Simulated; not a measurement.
# Timings for AlSiH3O2: HF and r²SCAN

AlSiH3O2 (SMILES [OH+]=[Si][O][AlH2]) has 7 atoms, and is taken here with a charge of +1 and with spin multiplicity 2. A run at the r²SCAN-D4/def2-SVP level (79 basis functions) needed 2.5 s, on 2 threads of an Arm Neoverse V1. Every run below took under ten seconds.

Neighbour distances: Si–O 1.56 to 1.59 Å, Al–O 1.72 Å, Al–H 1.54 Å, O–H 0.97 Å. Single points, run with an electronic-structure code. Settings: unrestricted. Each one ran with 2 threads of an Arm Neoverse V1.

| Method | Basis | Energy (hartree) | Wall time | Notes |
| --- | --- | --- | --- | --- |
| r²SCAN-D4 | def2-SVP (79 functions) | −683.54192 | 2.5 s | no search from other starts |
| HF | STO-3G (31 functions) | −673.91186 | 0.20 s |  |

No cost ratio is given, since the runs differ in settings.

The r²SCAN-D4/def2-SVP run was launched with `dft run input.yaml --threads 2 --pin off --max-ram 4350MiB --events-out events.jsonl --progress --plain --runs-dir runs`.

Each time is the wall time of a single run on a shared host, where other jobs can slow it. The program was a development build of December 2026, and later builds may differ in speed. Unless noted, its times include a search for a lower state from other starts. The results hold for the settings shown, and need not be converged.
